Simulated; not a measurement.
# Timings for Hf3O6: PBE, MP2 and more

Hf3O6 has 9 atoms, and is taken here as neutral and with spin multiplicity 3, which need not be its ground state. A run at the MP2/def2-TZVP level (306 basis functions) finished in 15 s, on 4 threads of an Intel Xeon 6975P-C (Granite Rapids), building on an earlier run.

Neighbour distances: Hf–Hf 3.24 to 3.59 Å, Hf–O 1.80 to 1.99 Å. Single points, computed with an electronic-structure code. Settings: def2-TZVP (306 functions); unrestricted; no search from other starts; core potential; started from an earlier run. Each one ran with 4 threads of an Intel Xeon 6975P-C (Granite Rapids).
- LDA: 4.3 s; energy −592.50529 hartree
- PBE-D4: 8.0 s; energy −595.62462 hartree
- r²SCAN-D4: 35 s; energy −595.85022 hartree
- LC-ωPBE: 17 s; energy −595.70586 hartree
- PBE0-D4: 28 s; energy −595.44727 hartree
- MP2 (6 frozen orbitals): 15 s; energy −594.40503 hartree, correlation energy −2.24471 hartree

No ratio to PBE-D4 is drawn for the higher levels, because of a start from an earlier run.

The MP2 run was launched with `dft run in.yaml --threads 4 --pin off --events-out ev --progress --plain --max-ram 6963MiB`.

Each time is the wall time of a single run on a host shared with other jobs, which makes it rough. The program was a development build of December 2026, and later builds may differ in speed. Results belong to these settings; their convergence is not shown here.
